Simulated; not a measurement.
# How long does r²SCAN take for C3H5ClF?

C3H5ClF (SMILES FCC[CH+]Cl) has 10 atoms, and is taken here with a charge of +1 and with spin multiplicity 1. A run at the r²SCAN-D4/def2-SVP level (99 basis functions) needed 1.9 s, on 2 threads of an Arm Neoverse V1. Every run below took under ten seconds.

Neighbour distances: C–Cl 1.61 Å, C–F 1.35 Å, C–C 1.44 to 1.57 Å, C–H 1.09 to 1.10 Å. Single points, computed with an electronic-structure code. Each one ran with 2 threads of an Arm Neoverse V1.
- r²SCAN-D4 (def2-SVP, 99 functions; no search from other starts): 1.9 s; energy −676.56296 hartree
- HF (STO-3G, 34 functions): 0.16 s; energy −667.42449 hartree

No cost ratio is given, since the runs differ in settings.

The r²SCAN-D4/def2-SVP run was launched with `dft run input.yaml --threads 2 --pin off --max-ram 4350MiB --events-out events.jsonl --progress --plain --runs-dir runs`.

Times are wall-clock times, each measured once on a shared host, where other jobs can slow it. The program was a development build of December 2026, and later builds may differ in speed. Unless noted, its times include a search for a lower state from other starts. Results belong to these settings; their convergence is not shown here.
